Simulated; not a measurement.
# How long does r²SCAN take for FeAl2?

The system is a crystal of composition FeAl2. A relaxation of cell and atoms at the r²SCAN level (6 atoms, 10×10×10 k mesh) needed 2.5 min, on 2 threads of an Intel Xeon Platinum 8488C (Sapphire Rapids). Every run below took under five minutes.

Starting cell: 6 atoms, space group Fddd, edges of 5.789, 4.861 and 4.520 Å, angles of 76.1°, 54.6° and 49.3°, 12.77 Å³ per atom. Relaxation of cell and atoms, computed with an electronic-structure code. Settings: plane waves to 500 eV with PAW; a 10×10×10 k mesh; no spin polarisation. r²SCAN took 2.5 min on 2 threads of an Intel Xeon Platinum 8488C (Sapphire Rapids). Result: relaxed volume 12.54 Å³/atom, gap 0.37 eV.

Starting cell: 6 atoms, space group Fddd, edges of 5.783, 4.855 and 4.517 Å, angles of 76.1°, 54.6° and 49.3°, 12.73 Å³ per atom. Relaxation of cell and atoms, run with an electronic-structure code. Settings: plane waves to 420 eV with PAW; a 10×10×10 k mesh; no spin polarisation. PBEsol took 99 s on 2 threads of an Intel Xeon at 2.7 GHz. Result: relaxed volume 12.55 Å³/atom, gap 0.18 eV.

The r²SCAN run was launched with `dft run input.yaml --threads 2 --pin off --max-ram 5120MiB --backend cpu --events-out ev --progress --plain --runs-dir out`.

Each time is the wall time of a single run on a shared host, where other jobs can slow it. The program was a development build of December 2026, and later builds may differ in speed. Gaps are read on the k mesh, which can miss the band edges. The results hold for the settings shown, and need not be converged.
